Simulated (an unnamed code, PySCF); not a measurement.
# AlH2O2Br: results and run times by method

AlH2O2Br has 6 atoms, and is taken here as neutral and with spin multiplicity 1. A run at the CCSD(T)/def2-TZVPP level (180 basis functions) took 7.0 s in the unnamed code, on 8 threads of an AMD EPYC 7R43 (Zen 3). Every run below took under a minute.

Neighbour distances: Al–Br 2.25 Å, Al–O 1.68 Å, O–H 0.96 Å. Single points, run with the unnamed code. Each one ran with 8 threads of an AMD EPYC 7R43 (Zen 3).

| Method | Basis | Energy (hartree) | Correlation energy (hartree) | HOMO–LUMO gap (eV) | Wall time | Notes |
| --- | --- | --- | --- | --- | --- | --- |
| BLYP-D4 | def2-TZVPP (180 functions) | −2968.52285 | – | – | 0.70 s |  |
| PBE-D4 | def2-TZVPP (180 functions) | −2967.82579 | – | – | 0.65 s |  |
| B97M-V | def2-TZVPP (180 functions) | −2967.93728 | – | – | 2.2 s |  |
| r²SCAN-D4 | def2-TZVPP (180 functions) | −2968.39693 | – | – | 1.3 s |  |
| B3LYP-D4 | def2-TZVPP (180 functions) | −2968.56567 | – | – | 1.1 s |  |
| PBE0-D4 | def2-TZVPP (180 functions) | −2967.93697 | – | 7.87 | 1.1 s |  |
| ωB97M-V | def2-TZVPP (180 functions) | −2968.30854 | – | – | 2.3 s |  |
| PBE-QIDH | def2-TZVPP (180 functions) | −2967.52257 | – | – | 1.6 s | 16 frozen orbitals |
| MP2 | def2-QZVPP (333 functions) | −2966.76246 | −1.19321 | – | 5.0 s | 16 frozen orbitals |
| RPA@PBE | def2-TZVPP (180 functions) | −2966.70346 | −1.24834 | – | 1.6 s | 16 frozen orbitals |
| CCSD(T) | def2-TZVPP (180 functions) | −2966.37194 | −0.86684 | – | 7.0 s | 16 frozen orbitals |

On like hardware and at like settings, PBE-QIDH/def2-TZVPP took about 0.75 times as long as B97M-V/def2-TZVPP, RPA@PBE/def2-TZVPP about 0.73 times and CCSD(T)/def2-TZVPP about 3.2 times. A ratio under one can come from fewer iterations or a quieter host. No ratio to B97M-V/def2-TZVPP is drawn for MP2/def2-QZVPP, since the runs differ in settings.

Neighbour distances: Al–Br 2.25 Å, Al–O 1.68 Å, O–H 0.96 Å. Single points, run with PySCF 2.14.0. Settings: def2-SVP (88 functions). Each run used 1 thread of an Arm Neoverse V2.

| Method | Energy (hartree) | HOMO–LUMO gap (eV) | Dipole (D) | Notes |
| --- | --- | --- | --- | --- |
| PBE | −2967.22044 | 5.68 | 0.74 |  |
| r²SCAN | −2967.80369 | 6.56 | 0.75 |  |
| PBE0 | −2967.33595 | 7.94 | 0.86 |  |
| B2PLYP | −2967.26467 | – | – | 16 frozen orbitals |

The CCSD(T)/def2-TZVPP run was launched with `dft run in.yaml --threads 8 --pin off --events-out ev --progress --plain --max-ram 19148MiB`.

Times are wall-clock times, each measured once on a shared host, where other jobs can slow it. The unnamed code was a development build of December 2026, and later builds may differ in speed. Unless noted, its times include a search for a lower state from other starts. Results belong to these settings; their convergence is not shown here.
